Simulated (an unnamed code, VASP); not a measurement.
What HSE06 cost for Zn10Se6S4

The system is an interface cell of composition Zn10Se6S4. A run at the HSE06 level (20 atoms, 4×4×1 k mesh) took 46 s in the unnamed code, on one NVIDIA H100 GPU and 4 threads of an AMD EPYC 7R13 (Zen 3).

Cell: 20 atoms, edges of 3.983, 3.983 and 26.907 Å, angles of 90°. Single point with forces, populations and analysis of states, computed with the unnamed code. Settings: plane waves to 420 eV with PAW; a 4×4×1 k mesh; no spin polarisation. HSE06 took 46 s on one NVIDIA H100 GPU and 4 threads of an AMD EPYC 7R13 (Zen 3). Result: gap 2.68 eV, largest force 0.019 eV/Å.

The cell is the same as above. Single point with forces, stress and fields on a grid, run with VASP 6.6.1. Settings: plane waves to 400 eV with PAW (S, Se, Zn); a 6×6×1 k mesh; no spin polarisation. PBEsol result: gap 1.41 eV, largest force 0.009 eV/Å.

The HSE06 run was launched with:
    dft run in.yaml --threads 4 --pin off --max-ram 61750MiB --runs-dir r --events-out ev --progress --plain --backend cuda --devices 0, --max-vram 37GiB

Times are wall-clock times, each measured once on a host shared with other jobs, which makes it rough. Other jobs may have used the GPU too. The unnamed code was a development build of December 2026, and later builds may differ in speed. Gaps lie between the cell's highest filled and lowest empty level on the k mesh. The results hold for the settings shown, and need not be converged.
